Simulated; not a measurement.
How long does CCSD(T) take for BHF2?

BHF2 has 4 atoms, and is taken here with a charge of +1 and with spin multiplicity 2. A run at the CCSD(T)/def2-TZVPP level (107 basis functions) finished in 22 s, on 1 thread of an Intel Xeon Platinum 8259CL (Cascade Lake).

Neighbour distances: B–F 1.26 Å. No bond of normal length joins BF2 and H, which come within 1.57 Å. Single points, run with an electronic-structure code. Settings: def2-TZVPP (107 functions); unrestricted. Each one ran with 1 thread of an Intel Xeon Platinum 8259CL (Cascade Lake).

Method   Energy (hartree)  Correlation energy (hartree)  Wall time  Notes
BLYP     −224.85787        –                             3.3 s
PBE      −224.64843        –                             2.0 s
r²SCAN   −224.77960        –                             3.9 s
HF       −223.91347        –                             0.86 s
B3LYP    −224.87669        –                             2.4 s
PBE0-D4  −224.64723        –                             2.3 s
ωB97M-V  −224.80885        –                             6.6 s
B2PLYP   −224.74504        –                             3.6 s      3 frozen orbitals
MP2      −224.48423        −0.57075                      1.4 s      3 frozen orbitals
RPA@PBE  −224.75076        −0.88230                      3.6 s      3 frozen orbitals
CCSD(T)  −224.50408        −0.59060                      22 s       3 frozen orbitals

No ratio to PBE is drawn for the higher levels, because of different settings or searches for a lower state. MP2 gives 97 % of the correlation energy of CCSD(T).

The CCSD(T) run was launched with:
    dft run in.yaml --threads 1 --pin off --max-ram 3480MiB --events-out events.jsonl --progress --plain --runs-dir runs

Each time is the wall time of a single run on a host shared with other jobs, which makes it rough. The program was a development build of December 2026, and later builds may differ in speed. Unless noted, its times include a search for a lower state from other starts. Results belong to these settings; their convergence is not shown here.
